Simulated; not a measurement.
# Bi3 at 12 levels of theory: results, times and hardware

Bi3 has 3 atoms, and is taken here with a charge of +1 and with spin multiplicity 1. A run at the CCSD(T)/def2-TZVPP level (150 basis functions) took 12 s, on 2 threads of an Intel Xeon 6975P-C (Granite Rapids), building on an earlier run. Every run below took under a minute.

Neighbour distances: Bi–Bi 2.92 Å. Single points, computed with an electronic-structure code. Settings: no search from other starts; core potential; started from an earlier run. Each run used 2 threads of an Intel Xeon 6975P-C (Granite Rapids).

| Method | Basis | Energy (hartree) | Correlation energy (hartree) | HOMO–LUMO gap (eV) | Wall time | Notes |
| --- | --- | --- | --- | --- | --- | --- |
| LDA | def2-TZVP (150 functions) | −642.95695 | – | 1.74 | 0.75 s |  |
| revPBE-D4 | def2-TZVP (150 functions) | −644.02113 | – | 1.82 | 1.1 s |  |
| B97M-V | def2-TZVP (150 functions) | −643.74888 | – | 1.99 | 4.1 s |  |
| r²SCAN-D4 | def2-TZVP (150 functions) | −644.06898 | – | 2.06 | 2.2 s |  |
| HF | def2-TZVP (150 functions) | −640.54259 | – | 7.30 | 1.4 s |  |
| B3LYP-D4 | def2-TZVP (150 functions) | −643.99875 | – | 2.88 | 1.9 s |  |
| BHLYP-D4 | def2-TZVP (150 functions) | −643.42418 | – | 4.65 | 1.9 s |  |
| HSE06-D4 | def2-TZVP (150 functions) | −643.78106 | – | 2.55 | 2.0 s |  |
| PBE-QIDH | def2-TZVP (150 functions) | −643.10538 | – | – | 3.8 s | 12 frozen orbitals |
| MP2 | def2-TZVP (150 functions) | −641.82027 | −1.27765 | – | 2.8 s | 12 frozen orbitals |
| RPA@PBE | def2-TZVP (150 functions) | −642.03386 | −1.53747 | – | 3.8 s | 12 frozen orbitals |
| CCSD(T) | def2-TZVPP (150 functions) | −641.74092 | −1.19830 | – | 12 s | 12 frozen orbitals |

No ratio to LDA/def2-TZVP is drawn for the higher levels, because of different settings or a start from an earlier run.

The CCSD(T)/def2-TZVPP run was launched with `dft run in.yaml --threads 2 --pin off --events-out ev --progress --plain --max-ram 4352MiB`.

Each time is the wall time of a single run on a host shared with other jobs, which makes it rough. The times of the program are those of a development build of December 2026. The results hold for the settings shown, and need not be converged.
